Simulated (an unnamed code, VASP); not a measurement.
# How long does HSE06 take for Si30F2?

The system is a slab of composition Si30F2. A run at the HSE06 level (32 atoms, 4×4×1 k mesh) finished in 20 s in the unnamed code, on one NVIDIA GB200 GPU and 8 threads of an Arm Neoverse V2.

Cell: 32 atoms, edges of 3.842, 3.842 and 60.197 Å, angles of 90°, 90° and 120°. Single point with forces, populations and analysis of states, run with the unnamed code. Settings: plane waves to 420 eV with PAW; a 4×4×1 k mesh; no spin polarisation. HSE06 took 20 s on one NVIDIA GB200 GPU and 8 threads of an Arm Neoverse V2. Result: gap 1.31 eV, largest force 0.371 eV/Å.

The cell is the same as above. Single point with forces, stress and fields on a grid, computed with VASP 6.6.1. Settings: plane waves to 520 eV with PAW (F, Si); a 6×6×1 k mesh; no spin polarisation; PBEsol with 4 MPI ranks on a virtual AMD Turin. Result: gap 0.57 eV, largest force 0.258 eV/Å.

A busy host probably lengthened the run of PBEsol.

The HSE06 run was launched with `dft run in.yaml --threads 8 --pin off --max-ram 118750MiB --runs-dir r --events-out ev --progress --plain --backend cuda --devices 0, --max-vram 170GiB`.

Times are wall-clock times, each measured once on a host shared with other jobs, which makes it rough. Other jobs may have used the GPU too. The unnamed code was a development build of December 2026, and later builds may differ in speed. Gaps lie between the cell's highest filled and lowest empty level on the k mesh. Results belong to these settings; their convergence is not shown here.
